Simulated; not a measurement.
The cost of calculations on HBr2Cl

HBr2Cl (SMILES BrBr.Cl) has 4 atoms, and is taken here as neutral and with spin multiplicity 1. A run at the CCSD(T)/def2-TZVPPD level (182 basis functions) took 7.5 s, on 4 threads of an AMD EPYC 9R45 (Zen 5).

Neighbour distances: Br–Br 2.29 Å, Cl–H 1.28 Å. No bond of normal length joins HCl and Br2, which come within 3.22 Å. Single points, run with an electronic-structure code. Each run used 4 threads of an AMD EPYC 9R45 (Zen 5).

Method     Basis                        Energy (hartree)  Correlation energy (hartree)  HOMO–LUMO gap (eV)  Wall time  Notes
PBE-D4     def2-TZVPPD (182 functions)  −5608.16964       –                             –                   0.60 s
revPBE-D4  def2-TZVPPD (182 functions)  −5608.61072       –                             –                   0.55 s
B97M-V     def2-TZVPPD (182 functions)  −5608.07883       –                             –                   1.9 s
r²SCAN-D4  def2-TZVPPD (182 functions)  −5609.06230       –                             –                   1.1 s
HF         STO-3G (46 functions)        −5544.46125       –                             –                   0.10 s
HSE06-D4   def2-TZVPPD (182 functions)  −5608.38096       –                             –                   1.1 s
PBE0-D4    def2-TZVPPD (182 functions)  −5608.37976       –                             4.66                1.1 s
ωB97M-V    def2-TZVPPD (182 functions)  −5608.80993       –                             –                   2.3 s
B2PLYP     def2-TZVPPD (182 functions)  −5608.22854       –                             –                   1.5 s      23 frozen orbitals
MP2        def2-QZVPPD (308 functions)  −5606.44546       −1.41391                      –                   3.6 s      23 frozen orbitals
CCSD(T)    def2-TZVPPD (182 functions)  −5605.73940       −0.81898                      –                   7.5 s      23 frozen orbitals

On like hardware and at like settings, ωB97M-V/def2-TZVPPD took about 1.2 times as long as B97M-V/def2-TZVPPD, B2PLYP/def2-TZVPPD about 0.81 times and CCSD(T)/def2-TZVPPD about 4.1 times. A ratio under one can come from fewer iterations or a quieter host. No ratio to B97M-V/def2-TZVPPD is drawn for MP2/def2-QZVPPD, since the runs differ in settings.

The CCSD(T)/def2-TZVPPD run was launched with:
    dft run in.yaml --threads 4 --pin off --events-out ev --progress --plain --max-ram 9574MiB

Times are wall-clock times, each measured once on a host shared with other jobs, which makes it rough. The program was a development build of December 2026, and later builds may differ in speed. Unless noted, its times include a search for a lower state from other starts. The results hold for the settings shown, and need not be converged.
